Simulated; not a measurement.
# Ge5H3 at 3 levels of theory: results, times and hardware

Ge5H3 has 8 atoms, and is taken here with a charge of −1 and with spin multiplicity 1. A run at the PBE0-D4/def2-TZVPD level (297 basis functions) finished in 29 s, on 4 threads of an Intel Xeon at 2.5 GHz. Every run below took under a minute.

Neighbour distances: Ge–Ge 2.43 to 2.90 Å, Ge–H 1.57 to 1.78 Å. Single points, computed with an electronic-structure code. Settings: def2-TZVPD (297 functions); no search from other starts. Each run used 4 threads of an Intel Xeon at 2.5 GHz.

| Method | Energy (hartree) | HOMO–LUMO gap (eV) | Wall time | Notes |
| --- | --- | --- | --- | --- |
| PBE-D4 | −10385.39841 | 0.96 | 10 s | started from an earlier run |
| HF | −10378.60885 | 6.41 | 28 s | started from an earlier run |
| PBE0-D4 | −10385.64677 | 2.31 | 29 s |  |

No ratio to PBE-D4 is drawn for PBE0-D4, since the runs differ in settings. The highest filled level lies above zero in at least one run, where the extra charge is then held only by the finite basis.

The PBE0-D4 run was launched with `dft run in.yaml --threads 4 --pin off --events-out ev --progress --plain --max-ram 4787MiB`.

Times are wall-clock times, each measured once on a shared host, where other jobs can slow it. The program was a development build of December 2026, and later builds may differ in speed. Results belong to these settings; their convergence is not shown here.
